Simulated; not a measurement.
# Timings for SeF6: PBE, PBE0 and more

SeF6 has 7 atoms, and is taken here with a charge of +1 and with spin multiplicity 2. A run at the PBE0-D4/def2-SVP level (116 basis functions) needed 11 s, on 4 threads of an Intel Xeon 6975P-C (Granite Rapids).

Neighbour distances: Se–F 1.63 to 1.66 Å. No bond of normal length joins SeF5 and F, which come within 2.42 Å. Single points, run with an electronic-structure code. Settings: unrestricted. Each run used 4 threads of an Intel Xeon 6975P-C (Granite Rapids).

| Method | Basis | Energy (hartree) | Wall time | Notes |
| --- | --- | --- | --- | --- |
| LDA | def2-TZVPP | −2993.09759 | 12 s |  |
| PBE-D4 | def2-TZVPP | −2999.39553 | 16 s |  |
| r²SCAN-D4 | def2-TZVPP | −3000.05683 | 29 s |  |
| B3LYP-D4 | def2-TZVPP | −3000.31710 | 25 s |  |
| PBE0-D4 | def2-SVP (116 functions) | −2998.36828 | 11 s |  |
| ωB97M-V | def2-TZVPP | −3000.02176 | 57 s |  |
| B2PLYP | def2-TZVPP | −2999.59966 | 37 s | 15 frozen orbitals |

No ratio to PBE-D4/def2-TZVPP is drawn for the higher levels, because of different settings or searches for a lower state.

The PBE0-D4/def2-SVP run was launched with `dft run input.yaml --threads 4 --pin off --max-ram 10240MiB --backend cpu --events-out ev --progress --plain --runs-dir out`.

Times are wall-clock times, each measured once on a shared host, where other jobs can slow it. The times of the program are those of a development build of December 2026. Unless noted, its times include a search for a lower state from other starts. Results belong to these settings; their convergence is not shown here.
